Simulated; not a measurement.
# C4H7BF2Se: results and run times by method

C4H7BF2Se (SMILES C=CC[Se]CB(F)F) has 15 atoms, and is taken here as neutral and with spin multiplicity 1. A run at the r²SCAN-D4/def2-SVP level (165 basis functions) finished in 2.4 s, on 4 threads of an Arm Neoverse V2.

Neighbour distances include: C–Se 1.99 Å, B–F 1.31 to 1.32 Å, C–C 1.32 to 1.48 Å, B–C 1.57 Å. Single points, computed with an electronic-structure code. Hardware for each run: 4 threads of an Arm Neoverse V2.
- r²SCAN-D4 (def2-SVP, 165 functions; no search from other starts): 2.4 s; energy −2782.04833 hartree
- HF (STO-3G, 60 functions): 0.28 s; energy −2747.79588 hartree

No cost ratio is given, since the runs differ in settings.

The r²SCAN-D4/def2-SVP run was launched with `dft run input.yaml --threads 4 --pin off --max-ram 7830MiB --events-out events.jsonl --progress --plain --runs-dir runs`.

Each time is the wall time of a single run on a shared host, where other jobs can slow it. The program was a development build of December 2026, and later builds may differ in speed. Unless noted, its times include a search for a lower state from other starts. The results hold for the settings shown, and need not be converged.
